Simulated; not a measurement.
# C3H8FSi at 2 levels of theory: results, times and hardware

C3H8FSi (SMILES CC[Si+](C)F) has 13 atoms, and is taken here with a charge of +1 and with spin multiplicity 3, which need not be its ground state. A run at the PBE0/def2-SVPD level (171 basis functions) took 9.3 s, on 2 threads of an Arm Neoverse V1. Every run below took under ten seconds.

Neighbour distances: Si–F 1.59 Å, Si–C 1.81 to 1.82 Å, C–C 1.54 Å, C–H 1.10 to 1.11 Å. Single point, computed with an electronic-structure code. Settings: def2-SVPD (171 functions); unrestricted. PBE0 took 9.3 s on 2 threads of an Arm Neoverse V1. Result: energy −507.45927 hartree.

Another geometry was used too. Neighbour distances: Si–F 1.59 Å, Si–C 1.87 to 1.88 Å, C–C 1.54 Å, C–H 1.09 to 1.10 Å. Single point, computed with an electronic-structure code. Settings: def2-SVP (114 functions); unrestricted; no search from other starts. r²SCAN-D4 took 4.5 s on 2 threads of an Arm Neoverse V1. Result: energy −507.67041 hartree.

The PBE0/def2-SVPD run was launched with `dft run input.yaml --threads 2 --pin off --max-ram 4350MiB --events-out events.jsonl --progress --plain --runs-dir runs`.

Times are wall-clock times, each measured once on a host shared with other jobs, which makes it rough. The times of the program are those of a development build of December 2026. Unless noted, its times include a search for a lower state from other starts. The results hold for the settings shown, and need not be converged.
